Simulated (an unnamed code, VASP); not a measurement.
# The cost of calculations on Cd2SiS4

The system is a crystal of composition Cd2SiS4. A relaxation of cell and atoms at the r²SCAN+rVV10 level (7 atoms, 6×6×6 k mesh) took 74 s in the unnamed code, on 4 threads of an Arm Neoverse V1.

Starting cell: 7 atoms, space group I-42m, edges of 6.390 Å, angles of 125.3°, 125.3° and 81.1°, 23.93 Å³ per atom. Relaxation of cell and atoms, computed with the unnamed code. Further output: fields on a grid. Settings: plane waves to 500 eV with PAW; a 6×6×6 k mesh; no spin polarisation. r²SCAN+rVV10 took 74 s on 4 threads of an Arm Neoverse V1. Result: relaxed volume 24.20 Å³/atom, gap 2.65 eV.

The cell is the same as at the start above. Single point with forces and stress, computed with VASP 6.6.1. Settings: plane waves to 500 eV with PAW (Cd, S, Si); a 6×6×6 k mesh; no spin polarisation; PBEsol. Result: gap 2.13 eV, pressure 0.2 GPa, largest force 0.048 eV/Å.

The r²SCAN+rVV10 run was launched with `dft run input.yaml --threads 4 --pin off --max-ram 4608MiB --backend cpu --events-out ev --progress --plain --runs-dir out`.

Times are wall-clock times, each measured once on a shared host, where other jobs can slow it. The times of the unnamed code are those of a development build of December 2026. Gaps are read on the k mesh, which can miss the band edges. The results hold for the settings shown, and need not be converged.
